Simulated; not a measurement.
# How long does PBE0 take for In5As6H18?

In5As6H18 has 29 atoms, and is taken here with a charge of +2 and with spin multiplicity 2. A run at the PBE0-D4/def2-TZVP level (646 basis functions) took 14 s, on one NVIDIA H100 GPU and 2 threads of an AMD EPYC 7R13 (Zen 3). Every run below took under a minute.

Neighbour distances: In–As 2.62 to 2.79 Å, In–H 1.71 to 1.72 Å, As–H 1.51 to 1.52 Å. Single points, computed with an electronic-structure code. Settings: def2-TZVP (646 functions); unrestricted; no search from other starts; density fitting; core potential. Each run used one NVIDIA H100 GPU and 2 threads of an AMD EPYC 7R13 (Zen 3).

| Method | Energy (hartree) | Wall time | Notes |
| --- | --- | --- | --- |
| PBE-D4 | −14374.30436 | 16 s | started from an earlier run |
| PBE0-D4 | −14374.70411 | 14 s |  |
| r²SCAN0-D4 | −14376.37152 | 20 s | started from an earlier run |

No ratio to PBE-D4 is drawn for PBE0-D4 or r²SCAN0-D4, because of different settings or a start from an earlier run.

The PBE0-D4 run was launched with `dft run in.yaml --threads 2 --pin off --events-out ev --progress --plain --max-ram 32768MiB --backend cuda --devices 0, --max-vram 18GiB`.

Each time is the wall time of a single run on a shared host, where other jobs can slow it. Other jobs may have used the GPU too. The times of the program are those of a development build of December 2026. The results hold for the settings shown, and need not be converged.
